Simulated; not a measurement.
# Timings for Al4Te6: PBE, PBE0 and more

Al4Te6 has 10 atoms, and is taken here as neutral and with spin multiplicity 3, which need not be its ground state. A run at the PBE0-D4/def2-SVP level (228 basis functions) finished in 45 s, on 4 threads of an Arm Neoverse V1.

Neighbour distances: Te–Te 3.31 Å, Al–Te 2.47 to 2.77 Å, Al–Al 2.90 to 2.97 Å. Single points, run with an electronic-structure code. Settings: def2-SVP (228 functions); unrestricted; no search from other starts; core potential. Each run used 4 threads of an Arm Neoverse V1.

| Method | Energy (hartree) | Wall time | Notes |
| --- | --- | --- | --- |
| PBE-D4 | −2577.39956 | 21 s | started from an earlier run |
| r²SCAN-D4 | −2578.48487 | 48 s | started from an earlier run |
| PBE0-D4 | −2577.59866 | 45 s |  |

No ratio to PBE-D4 is drawn for r²SCAN-D4 or PBE0-D4, because of different settings or a start from an earlier run.

The PBE0-D4 run was launched with `dft run in.yaml --threads 4 --pin off --events-out ev --progress --plain --max-ram 6963MiB`.

Each time is the wall time of a single run on a shared host, where other jobs can slow it. The times of the program are those of a development build of December 2026. Results belong to these settings; their convergence is not shown here.
